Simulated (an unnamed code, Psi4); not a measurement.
# Timings for Be3O3: PBE, CCSD and more

Be3O3 has 6 atoms, and is taken here as neutral and with spin multiplicity 3, which need not be its ground state. A run at the CCSD/def2-SVP level (69 basis functions) needed 6.6 min in Psi4, on 1 thread of an AMD EPYC 7571.

Neighbour distances: Be–O 1.43 Å, Be–Be 2.27 to 2.28 Å. Single points, computed with Psi4 1.11. Settings: def2-SVP (69 functions); unrestricted.

| Method | Energy (hartree) | Correlation energy (hartree) | Dipole (D) | Wall time | Hardware | Notes |
| --- | --- | --- | --- | --- | --- | --- |
| HF | −268.33191 | – | 0.37 | 6.3 s | 1 thread, AMD EPYC 7571 |  |
| B3LYP | −269.78801 | – | 0.14 | 67 s | 1 thread, AMD EPYC 7R43 (Zen 3) | also forces |
| ωB97M-V | −269.67152 | – | 1.15 | 5.2 min | 1 thread, AMD EPYC 7R43 (Zen 3) |  |
| MP2 | −268.92661 | −0.59470 | – | 9.6 s | 1 thread, AMD EPYC 7571 | 3 frozen orbitals |
| CCSD | −268.94506 | −0.61315 | – | 6.6 min | 1 thread, AMD EPYC 7571 | 3 frozen orbitals |

On like hardware and at like settings, CCSD took about 41 times as long as MP2. MP2 gives 97 % of the correlation energy of CCSD. The T1 diagnostic reaches 0.049, so coupled cluster is less dependable here than usual.

Another geometry was used too. Neighbour distances: Be–O 1.47 Å, Be–Be 2.23 Å. Single points, computed with the unnamed code. Settings: def2-TZVP (150 functions); unrestricted; no search from other starts. Each run used 4 threads of an Intel Xeon at 2.5 GHz.

| Method | Energy (hartree) | Notes |
| --- | --- | --- |
| PBE-D4 | −269.82192 | started from an earlier run |
| r²SCAN-D4 | −270.00250 | started from an earlier run |
| PBE0-D4 | −269.80564 |  |

No ratio to PBE-D4 is drawn for r²SCAN-D4 or PBE0-D4, because of different settings or a start from an earlier run.

The CCSD/def2-SVP run was launched with `psi4 -i calc.dat -o calc.out -n 1`.

Times are wall-clock times, each measured once on a host shared with other jobs, which makes it rough. Results belong to these settings; their convergence is not shown here.
